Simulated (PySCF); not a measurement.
# C7H6BF3O3 at 3 levels of theory: results, times and hardware

C7H6BF3O3 (SMILES OB(O)c1ccccc1OC(F)(F)F) has 20 atoms, and is taken here as neutral and with spin multiplicity 1. An NMR calculation at the B3LYP/pcSseg-1 level (268 basis functions) finished in 3.7 min in PySCF, on 1 thread of an Intel Xeon Platinum 8375C (Ice Lake).

Neighbour distances include: C–F 1.33 to 1.35 Å, C–O 1.31 to 1.43 Å, B–O 1.35 Å, C–C 1.38 to 1.40 Å. NMR calculations, run with PySCF 2.14.0 (with in-house routines). Settings: pcSseg-1 (268 functions); density fitting. Hardware for each run: 1 thread of an Intel Xeon Platinum 8375C (Ice Lake).
- PBE: 5.5 min; mean C shielding 45.1 ppm, mean H shielding 24.77 ppm, HOMO–LUMO gap 4.74 eV
- B3LYP: 3.7 min; mean C shielding 42.3 ppm, mean H shielding 24.96 ppm, HOMO–LUMO gap 6.26 eV
- PBE0: 3.8 min; mean C shielding 48.4 ppm, mean H shielding 24.73 ppm, HOMO–LUMO gap 6.66 eV

No ratio to PBE is drawn for B3LYP or PBE0, because of possibly different loads on the hosts. A busy host probably lengthened the runs of PBE, B3LYP and PBE0.

Times are wall-clock times, each measured once on a host shared with other jobs, which makes it rough. The results hold for the settings shown, and need not be converged.
